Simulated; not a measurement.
CH6F2Si2 at 8 levels of theory: results, times and hardware

CH6F2Si2 (SMILES F[SiH2]C(F)[SiH3]) has 11 atoms, and is taken here as neutral and with spin multiplicity 1. A run at the CCSD(T)/def2-TZVPP level (261 basis functions) needed 3.3 min, on 4 threads of an Arm Neoverse V1. Every run below took under five minutes.

Neighbour distances include: Si–F 1.60 Å, Si–C 1.89 to 1.90 Å, C–F 1.41 Å, Si–H 1.48 to 1.49 Å. Single points, run with an electronic-structure code. Hardware for each run: 4 threads of an Arm Neoverse V1.

Method     Basis                       Energy (hartree)  Correlation energy (hartree)  HOMO–LUMO gap (eV)  Dipole (D)  Wall time  Notes
PBE-D4     def2-TZVPP (261 functions)  −820.00455        –                             5.62                0.42        2.7 s      also forces
r²SCAN-D4  def2-TZVPP (261 functions)  −820.39217        –                             6.28                0.43        5.5 s      also forces
B3LYP-D4   def2-TZVPP (261 functions)  −820.61518        –                             7.57                0.43        5.5 s      also forces
PBE0-D4    def2-TZVPP (261 functions)  −820.06969        –                             8.00                –           3.3 s
ωB97X-V    def2-TZVPP (261 functions)  −820.38424        –                             12.49               –           8.5 s
B2PLYP     def2-TZVPP (261 functions)  −820.16636        –                             –                   –           6.0 s      13 frozen orbitals
MP2        def2-QZVPP (491 functions)  −819.30285        −0.99477                      –                   –           34 s       13 frozen orbitals
CCSD(T)    def2-TZVPP (261 functions)  −819.27219        −0.99352                      –                   –           3.3 min    13 frozen orbitals

At the same numerical settings on the same kind of machine, r²SCAN-D4/def2-TZVPP took about 2.1 times as long as PBE-D4/def2-TZVPP, and B3LYP-D4/def2-TZVPP about 2.1 times. No ratio to PBE-D4/def2-TZVPP is drawn for the other higher levels, since the runs differ in settings.

The CCSD(T)/def2-TZVPP run was launched with:
    dft run in.yaml --threads 4 --pin off --events-out ev --progress --plain --max-ram 10444MiB

Times are wall-clock times, each measured once on a host shared with other jobs, which makes it rough. The program was a development build of December 2026, and later builds may differ in speed. Unless noted, its times include a search for a lower state from other starts. Results belong to these settings; their convergence is not shown here.
